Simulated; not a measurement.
What PBE and PBE0 cost for In4S4Cl4

In4S4Cl4 has 12 atoms, and is taken here with a charge of −1 and with spin multiplicity 2. A run at the PBE0-D4/def2-TZVP level (496 basis functions) needed 9.5 s, on one NVIDIA H100 GPU and 2 threads of an AMD EPYC 7R13 (Zen 3). Every run below took under a minute.

Neighbour distances: In–In 3.41 to 3.42 Å, In–Cl 2.33 Å, In–S 2.56 Å. Single points, run with an electronic-structure code. Settings: def2-TZVP (496 functions); unrestricted; no search from other starts; density fitting; core potential. Each one ran with one NVIDIA H100 GPU and 2 threads of an AMD EPYC 7R13 (Zen 3).

Method     Energy (hartree)  Wall time  Notes
PBE-D4     −4193.50902       8.0 s      started from an earlier run
revPBE-D4  −4194.50343       10 s       started from an earlier run
PBE0-D4    −4193.77007       9.5 s

No ratio to PBE-D4 is drawn for PBE0-D4, since the runs differ in settings.

The PBE0-D4 run was launched with:
    dft run in.yaml --threads 2 --pin off --events-out ev --progress --plain --max-ram 32768MiB --backend cuda --devices 0, --max-vram 18GiB

Each time is the wall time of a single run on a host shared with other jobs, which makes it rough. Other jobs may have used the GPU too. The program was a development build of December 2026, and later builds may differ in speed. The results hold for the settings shown, and need not be converged.
